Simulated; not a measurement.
What PBE and MP2 cost for W5

W5 has 5 atoms, and is taken here as neutral and with spin multiplicity 5, which need not be its ground state. A run at the MP2/def2-TZVP level (200 basis functions) needed 13 s, on 4 threads of an Arm Neoverse V2, building on an earlier run. Every run below took under five minutes.

Neighbour distances: W–W 2.37 to 3.70 Å. Single points, run with an electronic-structure code. Settings: def2-TZVP (200 functions); unrestricted; no search from other starts; core potential; started from an earlier run. Each run used 4 threads of an Arm Neoverse V2.

Method     Energy (hartree)  Correlation energy (hartree)  Wall time  Notes
PBE-D4     −335.61113        –                             8.0 s
r²SCAN-D4  −335.50956        –                             55 s
PBE0-D4    −335.25585        –                             33 s
B2PLYP     −334.75747        –                             91 s       no frozen orbitals
MP2        −333.53276        −1.88298                      13 s       no frozen orbitals

No ratio to PBE-D4 is drawn for the higher levels, because of a start from an earlier run. ⟨S²⟩ of the unrestricted determinant reaches 11.67, against 6.00 for a pure spin state.

The MP2 run was launched with:
    dft run in.yaml --threads 4 --pin off --events-out ev --progress --plain --max-ram 4787MiB

Times are wall-clock times, each measured once on a host shared with other jobs, which makes it rough. The times of the program are those of a development build of December 2026. Results belong to these settings; their convergence is not shown here.
